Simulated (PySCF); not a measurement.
# Timings for C6H3F3O: ωB97X and PBE0

C6H3F3O (SMILES O=C(C=C1C=C1)C(F)(F)F) has 13 atoms, and is taken here as neutral and with spin multiplicity 1. An NMR calculation at the PBE0/pcSseg-1 level (185 basis functions) took 29 s in PySCF, on 1 thread of an Intel Xeon Platinum 8375C (Ice Lake). Every run below took under a minute.

Neighbour distances: C–F 1.33 to 1.35 Å, C–O 1.21 Å, C–C 1.33 to 1.56 Å, C–H 1.06 to 1.08 Å. NMR calculations, run with PySCF 2.14.0 (with in-house routines). Settings: pcSseg-1 (185 functions); density fitting.
- PBE0 (also fields on a grid): 29 s on 1 thread of an Intel Xeon Platinum 8375C (Ice Lake); mean C shielding 47.6 ppm, mean H shielding 23.99 ppm, HOMO–LUMO gap 5.65 eV
- ωB97X (also field gradients): 34 s on 1 thread of an Arm Neoverse V2; mean C shielding 49.8 ppm, mean H shielding 24.19 ppm, HOMO–LUMO gap 10.08 eV

No cost ratio is given, since the runs differ in hardware and settings.

Each time is the wall time of a single run on a host shared with other jobs, which makes it rough. The results hold for the settings shown, and need not be converged.
